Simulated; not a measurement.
The cost of calculations on AlBN2

AlBN2 (SMILES [N][B][N][Al]) has 4 atoms, and is taken here as neutral and with spin multiplicity 3, which need not be its ground state. A run at the CCSD(T)/def2-TZVPP level (135 basis functions) needed 86 s, on 1 thread of an Intel Xeon at 2.5 GHz (Skylake/Cascade Lake). Every run below took under five minutes.

Neighbour distances: Al–N 1.84 Å, B–N 1.28 to 1.40 Å. Single points, computed with an electronic-structure code. Settings: unrestricted. Each run used 1 thread of an Intel Xeon at 2.5 GHz (Skylake/Cascade Lake).

Method   Basis                       Energy (hartree)  Correlation energy (hartree)  Dipole (D)  Wall time  Notes
PBE0     def2-TZVPD (154 functions)  −376.49860        –                             1.54        28 s       also forces
CCSD(T)  def2-TZVPP (135 functions)  −376.06011        −0.50940                      –           86 s       8 frozen orbitals

No ratio is drawn from the two times, since the runs differ in settings.

The CCSD(T)/def2-TZVPP run was launched with:
    dft run input.yaml --threads 1 --pin off --max-ram 2610MiB --events-out events.jsonl --progress --plain --runs-dir runs

Each time is the wall time of a single run on a host shared with other jobs, which makes it rough. The times of the program are those of a development build of December 2026. Unless noted, its times include a search for a lower state from other starts. The results hold for the settings shown, and need not be converged.
